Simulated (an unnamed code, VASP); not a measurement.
# How long does r²SCAN take for KZnAs?

The system is a crystal of composition KZnAs. A run at the r²SCAN level (3 atoms, 11×11×8 k mesh) needed 3.4 min in VASP, with 1 MPI rank on an Intel Xeon Platinum 8488C (Sapphire Rapids).

Cell: 3 atoms, space group P-6m2, edges of 4.202, 4.202 and 5.169 Å, angles of 90°, 90° and 120°, 26.34 Å³ per atom. Single points with forces and stress, run with VASP 6.6.1. Settings: no spin polarisation. Each one ran with 1 MPI rank on an Intel Xeon Platinum 8488C (Sapphire Rapids).

| Method | Basis | k mesh | Gap (eV) | Pressure (GPa) | Wall time | Notes |
| --- | --- | --- | --- | --- | --- | --- |
| LDA | PAW (As, K_sv, Zn), 500 eV | 6×6×4 | 0.16 | −2.2 | 14 s |  |
| PBE | PAW (As, K_sv, Zn), 500 eV | 6×6×4 | 0.32 | 1.6 | 18 s |  |
| r²SCAN | PAW (As, K_sv, Zn), 550 eV | 11×11×8 | 0.73 | 0.1 | 3.4 min | also fields on a grid |

No ratio to PBE is drawn for r²SCAN, since the runs differ in settings. The time of r²SCAN includes a first step with PBE, which took 46 s.

The starting cell is the same as above. Relaxation of cell and atoms, computed with the unnamed code. Settings: plane waves to 500 eV with PAW; a 6×6×6 k mesh; no spin polarisation; r²SCAN. Result: relaxed volume 26.36 Å³/atom, gap 0.72 eV.

Each step of the r²SCAN (VASP) run was launched with `mpirun -np 1 vasp_std > vasp.out`.

Times are wall-clock times, each measured once on a shared host, where other jobs can slow it. The unnamed code was a development build of December 2026. Gaps are read on the k mesh, which can miss the band edges. The results hold for the settings shown, and need not be converged.
